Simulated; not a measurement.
# Timings for CH5B2NO: LDA, CCSD(T) and more

CH5B2NO has 10 atoms, and is taken here as neutral and with spin multiplicity 1. A run at the CCSD(T)/def2-TZVPP level (225 basis functions) finished in 2.5 min, on 2 threads of an Arm Neoverse V2. Every run below took under five minutes.

Neighbour distances include: C–N 1.26 Å, B–O 1.36 Å, B–N 1.41 to 1.92 Å, B–C 1.53 Å. Single points, computed with an electronic-structure code. Each one ran with 2 threads of an Arm Neoverse V2.

| Method | Basis | Energy (hartree) | Correlation energy (hartree) | HOMO–LUMO gap (eV) | Dipole (D) | Wall time | Notes |
| --- | --- | --- | --- | --- | --- | --- | --- |
| LDA | def2-TZVPP (225 functions) | −218.96868 | – | 3.92 | – | 1.5 s |  |
| revPBE-D4 | def2-TZVPP (225 functions) | −220.85066 | – | 4.02 | – | 2.6 s |  |
| B97M-V | def2-TZVPP (225 functions) | −220.88557 | – | 4.53 | – | 12 s |  |
| r²SCAN-D4 | def2-TZVPP (225 functions) | −220.77082 | – | 4.42 | 1.07 | 6.0 s | also forces |
| HSE06-D4 | def2-TZVPP (225 functions) | −220.62121 | – | 5.51 | – | 3.7 s |  |
| PBE0-D4 | def2-TZVPP (225 functions) | −220.63359 | – | 6.30 | – | 3.5 s |  |
| r²SCANh-D4 | def2-TZVPP (225 functions) | −220.75917 | – | 5.28 | – | 6.0 s |  |
| B2PLYP | def2-TZVPP (225 functions) | −220.71866 | – | – | – | 7.0 s | 5 frozen orbitals |
| MP2 | def2-QZVPP (435 functions) | −220.43671 | −0.86078 | – | – | 29 s | 5 frozen orbitals |
| RPA@PBE | def2-TZVPP (225 functions) | −220.82030 | −1.30980 | – | – | 7.5 s | 5 frozen orbitals |
| CCSD(T) | def2-TZVPP (225 functions) | −220.43527 | −0.86980 | – | – | 2.5 min | 5 frozen orbitals |

On like hardware and at like settings, B2PLYP/def2-TZVPP took about 4.7 times as long as LDA/def2-TZVPP, RPA@PBE/def2-TZVPP about 5.0 times and CCSD(T)/def2-TZVPP about 100 times. No ratio to LDA/def2-TZVPP is drawn for r²SCAN-D4/def2-TZVPP or MP2/def2-QZVPP, since the runs differ in settings.

The CCSD(T)/def2-TZVPP run was launched with `dft run in.yaml --threads 2 --pin off --events-out ev --progress --plain --max-ram 4352MiB`.

Each time is the wall time of a single run on a host shared with other jobs, which makes it rough. The program was a development build of December 2026, and later builds may differ in speed. Unless noted, its times include a search for a lower state from other starts. Results belong to these settings; their convergence is not shown here.
